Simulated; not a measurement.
# How long does r²SCAN take for Mo3Cu3Cl?

The system is a crystal of composition Mo3Cu3Cl. A run at the r²SCAN level (7 atoms, 6×6×6 k mesh) needed 12 s, on 1 thread of an AMD EPYC 9R45 (Zen 5). Every run below took under five minutes.

Starting cell: 7 atoms, space group P6/mmm, edges of 4.490, 4.490 and 8.188 Å, angles of 90°, 90° and 120°, 20.42 Å³ per atom. Relaxation of cell and atoms, computed with an electronic-structure code. Further output: populations. Settings: plane waves to 420 eV with PAW; a 4×4×2 k mesh; spin-polarised. PBE took 82 s on 1 thread of an AMD EPYC 9R45 (Zen 5). Result: relaxed volume 28.33 Å³/atom, no gap.

Another cell: 7 atoms, space group P6/mmm, edges of 4.906, 4.906 and 4.858 Å, angles of 90°, 90° and 120°, 14.46 Å³ per atom. Single point with forces and stress, computed with an electronic-structure code. Settings: plane waves to 500 eV with PAW; a 6×6×6 k mesh; no spin polarisation. r²SCAN took 12 s on 1 thread of an AMD EPYC 9R45 (Zen 5). Result: no gap, pressure −3.3 GPa.

The r²SCAN run was launched with `dft run input.yaml --threads 1 --pin off --max-ram 2560MiB --backend cpu --events-out ev --progress --plain --runs-dir out`.

Each time is the wall time of a single run on a shared host, where other jobs can slow it. The program was a development build of December 2026, and later builds may differ in speed. Some runs may not have reached the lowest state. The results hold for the settings shown, and need not be converged.
